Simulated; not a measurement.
# Timings for C2H7AlOSi: PBE, CCSD(T) and more

C2H7AlOSi (SMILES OC=[C]([AlH2])[SiH3]) has 12 atoms, and is taken here as neutral and with spin multiplicity 1. A run at the CCSD(T)/def2-TZVPP level (275 basis functions) took 2.1 min, on 4 threads of an Arm Neoverse V2. Every run below took under five minutes.

Neighbour distances include: Si–C 1.85 Å, Al–C 1.92 Å, C–O 1.34 Å, C–C 1.35 Å. Single points, run with an electronic-structure code. Each run used 4 threads of an Arm Neoverse V2.

| Method | Basis | Energy (hartree) | Correlation energy (hartree) | HOMO–LUMO gap (eV) | Dipole (D) | Wall time | Notes |
| --- | --- | --- | --- | --- | --- | --- | --- |
| PBE-D4 | def2-TZVPP (275 functions) | −687.14381 | – | 3.51 | 0.90 | 2.6 s | also forces |
| r²SCAN-D4 | def2-TZVPP (275 functions) | −687.47705 | – | 3.98 | 0.90 | 4.5 s | also forces |
| B3LYP-D4 | def2-TZVPP (275 functions) | −687.68371 | – | 4.98 | 0.83 | 4.5 s | also forces |
| PBE0-D4 | def2-TZVPP (275 functions) | −687.20509 | – | 5.40 | – | 2.8 s |  |
| ωB97X-V | def2-TZVPP (275 functions) | −687.48097 | – | 9.54 | – | 7.5 s |  |
| B2PLYP | def2-TZVPP (275 functions) | −687.25344 | – | – | – | 5.5 s | 13 frozen orbitals |
| MP2 | def2-QZVPP (521 functions) | −686.42279 | −0.82297 | – | – | 20 s | 13 frozen orbitals |
| CCSD(T) | def2-TZVPP (275 functions) | −686.42655 | −0.84992 | – | – | 2.1 min | 13 frozen orbitals |

With matching settings and hardware, r²SCAN-D4/def2-TZVPP took about 1.8 times as long as PBE-D4/def2-TZVPP, and B3LYP-D4/def2-TZVPP about 1.7 times. No ratio to PBE-D4/def2-TZVPP is drawn for the other higher levels, since the runs differ in settings.

The CCSD(T)/def2-TZVPP run was launched with `dft run in.yaml --threads 4 --pin off --events-out ev --progress --plain --max-ram 10444MiB`.

Times are wall-clock times, each measured once on a host shared with other jobs, which makes it rough. The times of the program are those of a development build of December 2026. Unless noted, its times include a search for a lower state from other starts. Results belong to these settings; their convergence is not shown here.
